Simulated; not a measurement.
# The cost of calculations on CuGa63P64

The system is a supercell of composition CuGa63P64 with a charge of −1 per cell. A run at the HSE06 level (128 atoms, 1×1×1 shifted k mesh) took 6.1 min, on one NVIDIA H100 GPU and 4 threads of an AMD EPYC 7R13 (Zen 3), building on an earlier run. Every run below took under ten minutes.

Cell: 128 atoms, edges of 15.420 Å, angles of 60°, 20.25 Å³ per atom. Single points with forces, computed with an electronic-structure code. Settings: spin-polarised; total moment held. Hardware for each run: one NVIDIA H100 GPU and 4 threads of an AMD EPYC 7R13 (Zen 3).

| Method | Basis | k mesh | Gap (eV) | Largest force (eV/Å) | Net moment (μB) | Wall time | Notes |
| --- | --- | --- | --- | --- | --- | --- | --- |
| PBE | PAW (an earlier set), 420 eV | 2×2×2 shifted | none | 0.248 | 1.00 | 1.7 min | started from an earlier run; also populations, field gradients and analysis of states |
| r²SCAN | PAW (an earlier set), 500 eV | 2×2×2 shifted | none | 0.239 | 1.00 | 50 s |  |
| HSE06 | PAW (an earlier set), 420 eV | 1×1×1 shifted | – | 0.369 | – | 6.1 min | started from an earlier run; also populations, field gradients and analysis of states |

No ratio to PBE is drawn for r²SCAN or HSE06, since the runs differ in settings. At one k point in this cell, the results of HSE06 may be off.

Each time is the wall time of a single run on a shared host, where other jobs can slow it. Other jobs may have used the GPU too. The program was a development build of December 2026, and later builds may differ in speed. With spin, its times can include a search for a lower state. Results belong to these settings; their convergence is not shown here.
